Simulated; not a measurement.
# The cost of calculations on C2H4OS

C2H4OS has 8 atoms, and is taken here as neutral and with spin multiplicity 1. A run at the CCSD(T)/def2-TZVPP level (191 basis functions) took 56 s, on 2 threads of an Arm Neoverse V2. Every run below took under a minute.

Neighbour distances include: S–O 1.66 Å, C–C 1.20 Å, S–H 1.35 Å, O–H 0.96 Å. No bond of normal length joins C2H2 and H2SO, which come within 2.93 Å. Single points, computed with an electronic-structure code. Settings: def2-TZVPP (191 functions). Each run used 2 threads of an Arm Neoverse V2.

| Method | Energy (hartree) | Correlation energy (hartree) | HOMO–LUMO gap (eV) | Wall time | Notes |
| --- | --- | --- | --- | --- | --- |
| PBE-D4 | −551.64618 | – | – | 1.4 s |  |
| r²SCAN-D4 | −551.88109 | – | – | 3.1 s |  |
| B3LYP-D4 | −552.02973 | – | – | 2.3 s |  |
| PBE0-D4 | −551.67889 | – | 6.61 | 2.2 s |  |
| ωB97M-V | −551.91760 | – | – | 7.0 s |  |
| CCSD(T) | −551.22649 | −0.80340 | – | 56 s | 8 frozen orbitals |

On like hardware and at like settings, r²SCAN-D4 took about 2.1 times as long as PBE-D4, ωB97M-V about 4.8 times and CCSD(T) about 38 times.

The CCSD(T) run was launched with `dft run in.yaml --threads 2 --pin off --events-out ev --progress --plain --max-ram 4352MiB`.

Times are wall-clock times, each measured once on a shared host, where other jobs can slow it. The times of the program are those of a development build of December 2026. Unless noted, its times include a search for a lower state from other starts. Results belong to these settings; their convergence is not shown here.
